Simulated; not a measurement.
The cost of calculations on Ba6HfO8

The system is a crystal of composition Ba6HfO8. A run at the HSE06 level (15 atoms, 2×2×2 k mesh) needed 50 s, on one NVIDIA H100 GPU and 2 threads of an AMD EPYC 7R13 (Zen 3).

Cell: 15 atoms, space group Fm-3m, edges of 7.609 Å, angles of 60°, 20.77 Å³ per atom. Single points with forces, stress and bands on a path, run with an electronic-structure code. Settings: no spin polarisation. Each run used one NVIDIA H100 GPU and 2 threads of an AMD EPYC 7R13 (Zen 3).

Method  Basis        k mesh  Gap (eV)  Pressure (GPa)  Largest force (eV/Å)  Wall time  Notes
PBE     PAW, 420 eV  4×4×4   2.58      1.4             0.229                 9.1 s
r²SCAN  PAW, 500 eV  4×4×4   2.82      0.0             0.004                 14 s       also fields on a grid
HSE06   PAW, 420 eV  2×2×2   3.81      −0.4            0.047                 50 s
PBE0    PAW, 420 eV  2×2×2   4.55      −0.4            0.049                 40 s

No ratio to PBE is drawn for r²SCAN, HSE06 or PBE0, since the runs differ in settings.

Starting cell: 15 atoms, space group Fm-3m, edges of 7.647 Å, angles of 60°, 21.08 Å³ per atom. Relaxation of cell and atoms, run with an electronic-structure code. Settings: plane waves to 500 eV with PAW; a 4×4×4 k mesh; no spin polarisation. r²SCAN took 16 s on one NVIDIA H100 GPU and 2 threads of an AMD EPYC 7R13 (Zen 3). Result: relaxed volume 20.77 Å³/atom, gap 2.82 eV.

Times are wall-clock times, each measured once on a host shared with other jobs, which makes it rough. Other jobs may have used the GPU too. The times of the program are those of a development build of December 2026. Gaps are read on the k mesh, which can miss the band edges. Results belong to these settings; their convergence is not shown here.
